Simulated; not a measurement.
# HSO: results and run times by method

HSO has 3 atoms, and is taken here as neutral and with spin multiplicity 2. A run at the CCSD(T)/def2-QZVPP level (157 basis functions) finished in 98 s, on 4 threads of an Arm Neoverse N1.

Neighbour distances: S–O 1.62 Å, O–H 0.97 Å. Single points, run with an electronic-structure code.

| Method | Basis | Energy (hartree) | Correlation energy (hartree) | Dipole (D) | Wall time | Hardware | Notes |
| --- | --- | --- | --- | --- | --- | --- | --- |
| PBE | cc-pVDZ (37 functions) | −473.70932 | – | – | 0.95 s | 1 thread, AMD EPYC 7R13 (Zen 3) | unrestricted |
| r²SCAN | cc-pVDZ (37 functions) | −473.89246 | – | 1.82 | 2.4 s | 1 thread, AMD EPYC 7R13 (Zen 3) | unrestricted; also forces |
| HF | cc-pVDZ (37 functions) | −472.92910 | – | – | 0.35 s | 1 thread, AMD EPYC 7R13 (Zen 3) | unrestricted |
| B3LYP | cc-pVDZ (37 functions) | −473.97426 | – | – | 0.91 s | 1 thread, AMD EPYC 7R13 (Zen 3) | unrestricted |
| PBE0 | cc-pVDZ (37 functions) | −473.73878 | – | 1.78 | 1.0 s | 1 thread, AMD EPYC 7R13 (Zen 3) | unrestricted; also forces |
| ωB97M-V | cc-pVDZ (37 functions) | −473.91273 | – | 1.74 | 3.7 s | 1 thread, AMD EPYC 7R13 (Zen 3) | unrestricted; also forces |
| B2PLYP | cc-pVDZ (37 functions) | −473.75466 | – | – | 1.3 s | 1 thread, AMD EPYC 7R13 (Zen 3) | 6 frozen orbitals; unrestricted |
| RPA@PBE | cc-pVDZ (37 functions) | −473.38867 | −0.48142 | – | 1.7 s | 1 thread, AMD EPYC 7R13 (Zen 3) | 6 frozen orbitals; unrestricted |
| CCSD(T) | cc-pVDZ (37 functions) | −473.25614 | −0.32704 | – | 2.1 s | 1 thread, AMD EPYC 7R13 (Zen 3) | 6 frozen orbitals; unrestricted; also forces |
| CCSD(T) | def2-QZVPP (157 functions) | −473.45334 | −0.46004 | – | 98 s | 4 threads, Arm Neoverse N1 | 6 frozen orbitals; unrestricted |
| CCSDT(Q) | cc-pVDZ (37 functions) | −473.25769 | −0.32859 | – | 14 s | 1 thread, AMD EPYC 7R13 (Zen 3) | 6 frozen orbitals; unrestricted |
| CCSDTQ | cc-pVDZ (37 functions) | −473.25758 | −0.33321 | – | 97 s | 1 × NVIDIA H100 + 2 threads, AMD EPYC 7R13 (Zen 3) | 6 frozen orbitals; restricted open-shell |

No ratio to PBE/cc-pVDZ is drawn for the higher levels, because of different hardware or settings or searches for a lower state. CCSDT(Q)/cc-pVDZ lies 1.55 millihartree below CCSD(T)/cc-pVDZ.

The CCSD(T)/def2-QZVPP run was launched with `dft run in.yaml --threads 4 --pin off --events-out ev --progress --plain --max-ram 9574MiB`.

Times are wall-clock times, each measured once on a host shared with other jobs, which makes it rough. Other jobs may have used the GPU too. The times of the program are those of a development build of December 2026. Unless noted, its times include a search for a lower state from other starts. The results hold for the settings shown, and need not be converged.
